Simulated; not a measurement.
# Timings for C5H7FOS: HF and r²SCAN

C5H7FOS (SMILES CSC=C(F)CC=O) has 15 atoms, and is taken here as neutral and with spin multiplicity 1. A run at the r²SCAN-D4/def2-SVP level (151 basis functions) took 2.0 s, on 4 threads of an Arm Neoverse V1. Every run below took under ten seconds.

Neighbour distances include: C–S 1.75 to 1.82 Å, C–F 1.36 Å, C–O 1.19 Å, C–C 1.33 to 1.51 Å. Single points, computed with an electronic-structure code. Each run used 4 threads of an Arm Neoverse V1.

| Method | Basis | Energy (hartree) | Wall time | Notes |
| --- | --- | --- | --- | --- |
| r²SCAN-D4 | def2-SVP (151 functions) | −767.33412 | 2.0 s | no search from other starts |
| HF | STO-3G (51 functions) | −756.10041 | 0.22 s |  |

No ratio is drawn from the two times, since the runs differ in settings.

The r²SCAN-D4/def2-SVP run was launched with `dft run input.yaml --threads 4 --pin off --max-ram 7830MiB --events-out events.jsonl --progress --plain --runs-dir runs`.

Times are wall-clock times, each measured once on a host shared with other jobs, which makes it rough. The times of the program are those of a development build of December 2026. Unless noted, its times include a search for a lower state from other starts. The results hold for the settings shown, and need not be converged.
